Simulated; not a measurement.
What HF and r²SCAN cost for C3H6BrNSi2

C3H6BrNSi2 (SMILES N#C[SiH]1C[SiH2]C1Br) has 13 atoms, and is taken here as neutral and with spin multiplicity 1. A run at the r²SCAN-D4/def2-SVP level (154 basis functions) finished in 2.2 s, on 4 threads of an Arm Neoverse V2. Every run below took under ten seconds.

Neighbour distances include: C–Br 1.98 Å, Si–C 1.86 to 1.94 Å, C–N 1.14 Å, Si–H 1.46 Å. Single points, run with an electronic-structure code. Each run used 4 threads of an Arm Neoverse V2.

Method     Basis                     Energy (hartree)  Wall time  Notes
r²SCAN-D4  def2-SVP (154 functions)  −3325.02584       2.2 s      no search from other starts
HF         STO-3G (62 functions)     −3285.35913       0.30 s

No cost ratio is given, since the runs differ in settings.

The r²SCAN-D4/def2-SVP run was launched with:
    dft run input.yaml --threads 4 --pin off --max-ram 7830MiB --events-out events.jsonl --progress --plain --runs-dir runs

Times are wall-clock times, each measured once on a shared host, where other jobs can slow it. The times of the program are those of a development build of December 2026. Unless noted, its times include a search for a lower state from other starts. The results hold for the settings shown, and need not be converged.
